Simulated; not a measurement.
# How long does r²SCAN take for Ga62GeO96?

The system is a supercell of composition Ga62GeO96 with a charge of −1 per cell. A run at the r²SCAN level (159 atoms, 1×1×1 k mesh) took 9.7 s, on one NVIDIA H100 GPU and 4 threads of an AMD EPYC 7R13 (Zen 3).

Cell: 159 atoms, edges of 12.456, 12.333 and 11.754 Å, angles of 90°, 103.7° and 90°, 11.03 Å³ per atom. Single points with forces, run with an electronic-structure code. Settings: a 1×1×1 k mesh; spin-polarised; total moment held. Each one ran with one NVIDIA H100 GPU and 4 threads of an AMD EPYC 7R13 (Zen 3).

| Method | Basis | Gap (eV) | Largest force (eV/Å) | Net moment (μB) | Wall time | Notes |
| --- | --- | --- | --- | --- | --- | --- |
| PBE | PAW (an earlier set), 420 eV | 0.10 | 0.022 | 1.00 | 6.2 s | started from an earlier run |
| r²SCAN | PAW (an earlier set), 500 eV | 0.17 | 0.445 | 1.00 | 9.7 s |  |

No cost ratio is given, since the runs differ in settings.

Each time is the wall time of a single run on a shared host, where other jobs can slow it. Other jobs may have used the GPU too. The times of the program are those of a development build of December 2026. With spin, its times can include a search for a lower state. Gaps lie between the cell's highest filled and lowest empty level on the k mesh. Results belong to these settings; their convergence is not shown here.
